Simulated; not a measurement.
# How long does HSE06 take for InGa35N36?

The system is a supercell of composition InGa35N36 with a charge of −1 per cell. A run at the HSE06 level (72 atoms, 1×1×1 shifted k mesh) took 68 s, on one NVIDIA H100 GPU and 4 threads of an AMD EPYC 7R13 (Zen 3), building on an earlier run. Every run below took under five minutes.

Cell: 72 atoms, edges of 9.656, 9.656 and 10.487 Å, angles of 90°, 90° and 120°, 11.76 Å³ per atom. Single points with forces, computed with an electronic-structure code. Settings: spin-polarised; total moment held. Each run used one NVIDIA H100 GPU and 4 threads of an AMD EPYC 7R13 (Zen 3).
- PBE (plane waves to 420 eV with PAW (an earlier set); 2×2×2 shifted mesh; started from an earlier run; also populations, field gradients and analysis of states): 23 s; no gap, largest force 0.069 eV/Å, net moment 1.00 μB
- r²SCAN (plane waves to 500 eV with PAW (an earlier set); 2×2×2 shifted mesh): 10 s; no gap, largest force 0.068 eV/Å, net moment 1.00 μB
- HSE06 (plane waves to 420 eV with PAW (an earlier set); 1×1×1 shifted mesh; started from an earlier run; also populations, field gradients and analysis of states): 68 s; gap 0.32 eV, largest force 0.098 eV/Å, net moment 1.00 μB

No ratio to PBE is drawn for r²SCAN or HSE06, since the runs differ in settings. At one k point in this cell, the results of HSE06 may be off.

Each time is the wall time of a single run on a shared host, where other jobs can slow it. Other jobs may have used the GPU too. The program was a development build of December 2026, and later builds may differ in speed. With spin, its times can include a search for a lower state. Gaps lie between the cell's highest filled and lowest empty level on the k mesh. The 1×1×1 mesh is coarse, and a denser one would cost more. The results hold for the settings shown, and need not be converged.
